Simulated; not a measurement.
# CH2BrLiSi: results and run times by method

CH2BrLiSi has 6 atoms, and is taken here as neutral and with spin multiplicity 1. A run at the CCSD(T)/def2-TZVP level (142 basis functions) needed 74 s, on 1 thread of an Intel Xeon at 2.5 GHz (Skylake/Cascade Lake).

Neighbour distances include: Si–Br 2.52 Å, Li–Br 2.36 Å, Si–C 1.72 Å, Li–Si 2.45 Å. Single points, run with an electronic-structure code. Each one ran with 1 thread of an Intel Xeon at 2.5 GHz (Skylake/Cascade Lake).

| Method | Basis | Energy (hartree) | Correlation energy (hartree) | HOMO–LUMO gap (eV) | Dipole (D) | Wall time | Notes |
| --- | --- | --- | --- | --- | --- | --- | --- |
| PBE0 | def2-TZVPD (172 functions) | −2910.03415 | – | 4.43 | 5.87 | 21 s | also forces |
| CCSD(T) | def2-TZVP (142 functions) | −2908.51147 | −0.64392 | – | – | 74 s | 15 frozen orbitals |

No cost ratio is given, since the runs differ in settings.

The CCSD(T)/def2-TZVP run was launched with `dft run input.yaml --threads 1 --pin off --max-ram 2610MiB --events-out events.jsonl --progress --plain --runs-dir runs`.

Times are wall-clock times, each measured once on a host shared with other jobs, which makes it rough. The times of the program are those of a development build of December 2026. Unless noted, its times include a search for a lower state from other starts. The results hold for the settings shown, and need not be converged.
